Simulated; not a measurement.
# How long does CCSD(T) take for C3H12FGeInSi?

C3H12FGeInSi (SMILES CC[CH]([GeH3])[SiH](F)[InH2]) has 19 atoms, and is taken here as neutral and with spin multiplicity 1. A run at the CCSD(T)/def2-TZVPP level (432 basis functions) needed 46 s, on one NVIDIA H100 GPU and 4 threads of an AMD EPYC 7R13 (Zen 3). Every run below took under a minute.

Neighbour distances include: In–Si 2.59 Å, Ge–C 1.98 Å, Si–F 1.62 Å, Si–C 1.87 Å. Single points, run with an electronic-structure code. Settings: core potential. Each run used one NVIDIA H100 GPU and 4 threads of an AMD EPYC 7R13 (Zen 3).

| Method | Basis | Energy (hartree) | Correlation energy (hartree) | HOMO–LUMO gap (eV) | Dipole (D) | Wall time | Notes |
| --- | --- | --- | --- | --- | --- | --- | --- |
| LDA | def2-TZVPP (432 functions) | −2771.71231 | – | 2.92 | – | 3.0 s |  |
| revPBE-D4 | def2-TZVPP (432 functions) | −2777.95196 | – | 3.17 | – | 2.9 s |  |
| B97M-V | def2-TZVPP (432 functions) | −2777.67123 | – | 3.35 | – | 6.0 s |  |
| r²SCAN-D4 | def2-TZVPP (432 functions) | −2778.07673 | – | 3.53 | 1.58 | 4.4 s | also forces |
| HSE06-D4 | def2-TZVPP (432 functions) | −2777.51717 | – | 4.10 | – | 4.8 s |  |
| PBE0-D4 | def2-TZVPP (432 functions) | −2777.53816 | – | 4.85 | – | 4.0 s |  |
| r²SCAN0-D4 | def2-TZVPP (432 functions) | −2778.00115 | – | 5.11 | – | 4.4 s |  |
| PBE-QIDH | def2-TZVPP (432 functions) | −2776.88242 | – | – | – | 5.5 s | 22 frozen orbitals |
| MP2 | def2-QZVPP (829 functions) | −2775.71843 | −1.97948 | – | – | 12 s | 22 frozen orbitals |
| RPA@PBE | def2-TZVPP (432 functions) | −2775.92489 | −2.35947 | – | – | 4.2 s | 22 frozen orbitals |
| CCSD(T) | def2-TZVPP (432 functions) | −2775.25010 | −1.57377 | – | – | 46 s | 22 frozen orbitals |

No ratio to LDA/def2-TZVPP is drawn for the higher levels, because of different settings or a GPU on a shared host.

The CCSD(T)/def2-TZVPP run was launched with `dft run in.yaml --threads 4 --pin off --events-out ev --progress --plain --max-ram 46080MiB --backend cuda --devices 0, --max-vram 37GiB`.

Times are wall-clock times, each measured once on a shared host, where other jobs can slow it. Other jobs may have used the GPU too. The times of the program are those of a development build of December 2026. Unless noted, its times include a search for a lower state from other starts. Results belong to these settings; their convergence is not shown here.
